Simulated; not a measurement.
# What PBE and MP2 cost for C2H5BBr

C2H5BBr (SMILES CC[B]Br) has 9 atoms, and is taken here as neutral and with spin multiplicity 4, which need not be its ground state. A run at the MP2/cc-pVDZ level (94 basis functions) took 2.8 min, on 1 thread of an Arm Neoverse N1. Every run below took under five minutes.

Neighbour distances: B–Br 1.89 Å, C–C 1.52 Å, B–C 1.55 Å, C–H 1.09 to 1.10 Å. Single points, run with an electronic-structure code. Settings: cc-pVDZ (94 functions); unrestricted. Each one ran with 1 thread of an Arm Neoverse N1.

| Method | Energy (hartree) | Correlation energy (hartree) | Wall time | Notes |
| --- | --- | --- | --- | --- |
| PBE | −2677.43375 | – | 46 s |  |
| revPBE | −2677.72876 | – | 48 s |  |
| r²SCAN | −2677.89937 | – | 1.8 min |  |
| HF | −2675.51491 | – | 2.1 min |  |
| B3LYP | −2677.99866 | – | 52 s |  |
| BHLYP | −2677.88496 | – | 67 s |  |
| PBE0 | −2677.54045 | – | 60 s |  |
| MP2 | −2675.96795 | −0.45304 | 2.8 min | 12 frozen orbitals |

No ratio to PBE is drawn for the higher levels, because of searches for a lower state.

The MP2 run was launched with `dft run in.yaml --threads 1 --pin off --max-ram 2610MiB --events-out events.jsonl --progress --plain --runs-dir runs`.

Each time is the wall time of a single run on a shared host, where other jobs can slow it. The times of the program are those of a development build of December 2026. Unless noted, its times include a search for a lower state from other starts. Results belong to these settings; their convergence is not shown here.
